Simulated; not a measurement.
Timings for C3H6ClN: PBE, CCSD(T) and more

C3H6ClN (SMILES CC(Cl)C=N) has 11 atoms, and is taken here as neutral and with spin multiplicity 1. A run at the CCSD(T)/def2-TZVPP level (250 basis functions) took 2.1 min, on 4 threads of an Arm Neoverse V1.

Neighbour distances include: C–Cl 1.80 Å, C–N 1.26 Å, C–C 1.50 Å, N–H 1.02 Å. Single points, computed with an electronic-structure code. Each run used 4 threads of an Arm Neoverse V1.

Method     Basis                       Energy (hartree)  Correlation energy (hartree)  HOMO–LUMO gap (eV)  Dipole (D)  Wall time  Notes
PBE-D4     def2-TZVPP (250 functions)  −632.54132        –                             4.61                1.55        2.4 s      also forces
r²SCAN-D4  def2-TZVPP (250 functions)  −632.81434        –                             5.14                1.63        4.4 s      also forces
B3LYP-D4   def2-TZVPP (250 functions)  −632.98109        –                             6.78                1.63        4.2 s      also forces
PBE0-D4    def2-TZVPP (250 functions)  −632.59442        –                             7.27                –           2.6 s
ωB97X-V    def2-TZVPP (250 functions)  −632.82858        –                             12.11               –           7.0 s
B2PLYP     def2-TZVPP (250 functions)  −632.66460        –                             –                   –           5.0 s      9 frozen orbitals
MP2        def2-QZVPP (478 functions)  −632.09382        −0.96363                      –                   –           22 s       9 frozen orbitals
CCSD(T)    def2-TZVPP (250 functions)  −632.09467        −0.98504                      –                   –           2.1 min    9 frozen orbitals

On like hardware and at like settings, r²SCAN-D4/def2-TZVPP took about 1.8 times as long as PBE-D4/def2-TZVPP, and B3LYP-D4/def2-TZVPP about 1.8 times. No ratio to PBE-D4/def2-TZVPP is drawn for the other higher levels, since the runs differ in settings.

The CCSD(T)/def2-TZVPP run was launched with:
    dft run in.yaml --threads 4 --pin off --events-out ev --progress --plain --max-ram 10444MiB

Times are wall-clock times, each measured once on a host shared with other jobs, which makes it rough. The program was a development build of December 2026, and later builds may differ in speed. Unless noted, its times include a search for a lower state from other starts. Results belong to these settings; their convergence is not shown here.
